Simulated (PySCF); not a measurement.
# C5H12BN at 2 levels of theory: results, times and hardware

C5H12BN (SMILES CBN1CCCC1) has 19 atoms, and is taken here as neutral and with spin multiplicity 1. An NMR calculation at the PBE0/pcSseg-1 level (179 basis functions) finished in 26 s in PySCF, on 1 thread of an Arm Neoverse V2. Every run below took under a minute.

Neighbour distances include: C–N 1.46 Å, B–N 1.40 Å, C–C 1.52 to 1.53 Å, B–C 1.58 Å. NMR calculations, run with PySCF 2.14.0 (with in-house routines). Settings: pcSseg-1 (179 functions); density fitting. Hardware for each run: 1 thread of an Arm Neoverse V2.

| Method | Mean C shielding (ppm) | Mean H shielding (ppm) | HOMO–LUMO gap (eV) | Wall time | Notes |
| --- | --- | --- | --- | --- | --- |
| PBE0 | 151.6 | 29.04 | 7.32 | 26 s | continuum solvent, water |
| WP04 | 137.7 | 29.55 | 6.78 | 24 s |  |

No ratio is drawn from the two times, since the runs differ in settings.

Each time is the wall time of a single run on a host shared with other jobs, which makes it rough. The results hold for the settings shown, and need not be converged.
